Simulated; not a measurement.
# How long does CCSD(T) take for C4H8BNSi?

C4H8BNSi (SMILES BC1=CC(N)=C[SiH2]1) has 15 atoms, and is taken here as neutral and with spin multiplicity 1. A run at the CCSD(T)/def2-SVP level (142 basis functions) needed 17 s, on 2 threads of an Intel Xeon 6975P-C (Granite Rapids).

Neighbour distances include: Si–C 1.86 to 1.89 Å, C–N 1.37 Å, C–C 1.37 to 1.48 Å, B–C 1.53 Å. Single points, computed with an electronic-structure code. Each one ran with 2 threads of an Intel Xeon 6975P-C (Granite Rapids).
- MP2 (def2-TZVPP, 340 functions; 11 frozen orbitals): 13 s; energy −525.31147 hartree, correlation energy −1.05753 hartree
- CCSD(T) (def2-SVP, 142 functions; 11 frozen orbitals): 17 s; energy −524.85458 hartree, correlation energy −0.96470 hartree

No cost ratio is given, since the runs differ in settings.

Another geometry was used too. Neighbour distances include: Si–C 1.87 to 1.90 Å, C–N 1.37 Å, C–C 1.35 to 1.46 Å, B–C 1.53 Å. Single point, run with an electronic-structure code. Settings: def2-SVP (142 functions); no search from other starts. r²SCAN-D4 took 1.6 s on 2 threads of an Intel Xeon 6975P-C (Granite Rapids). Result: energy −525.85191 hartree, HOMO–LUMO gap 2.35 eV.

The CCSD(T)/def2-SVP run was launched with `dft run input.yaml --threads 2 --pin off --max-ram 5220MiB --events-out events.jsonl --progress --plain --runs-dir runs`.

Each time is the wall time of a single run on a shared host, where other jobs can slow it. The program was a development build of December 2026, and later builds may differ in speed. Unless noted, its times include a search for a lower state from other starts. The results hold for the settings shown, and need not be converged.
